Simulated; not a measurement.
# BSiNH5SF: results and run times by method

BSiNH5SF (SMILES NB[SiH](F)S) has 10 atoms, and is taken here as neutral and with spin multiplicity 1. A geometry optimisation at the PBE0-D4/def2-SVP level (103 basis functions) finished in 75 s, on 2 threads of an Arm Neoverse V1.

Neighbour distances at the start include: Si–S 2.14 Å, Si–F 1.75 Å, B–Si 1.92 Å, B–N 1.49 Å. Geometry optimisations, computed with an electronic-structure code. Settings: def2-SVP (103 functions).

| Method | Energy (hartree) | Dipole (D) | Wall time | Hardware |
| --- | --- | --- | --- | --- |
| CAM-B3LYP-D4 | −869.85895 | 3.34 | 40 s | 2 threads, Intel Xeon 6975P-C (Granite Rapids) |
| PBE0-D4 | −869.45780 | 3.45 | 75 s | 2 threads, Arm Neoverse V1 |

No ratio is drawn from the two times, since the runs differ in hardware and settings.

The PBE0-D4 run was launched with `dft run input.yaml --threads 2 --pin off --max-ram 3072MiB --backend cpu --events-out ev --progress --plain --runs-dir out`.

Times are wall-clock times, each measured once on a host shared with other jobs, which makes it rough. The times of the program are those of a development build of December 2026. Unless noted, its times include a search for a lower state from other starts. Results belong to these settings; their convergence is not shown here.
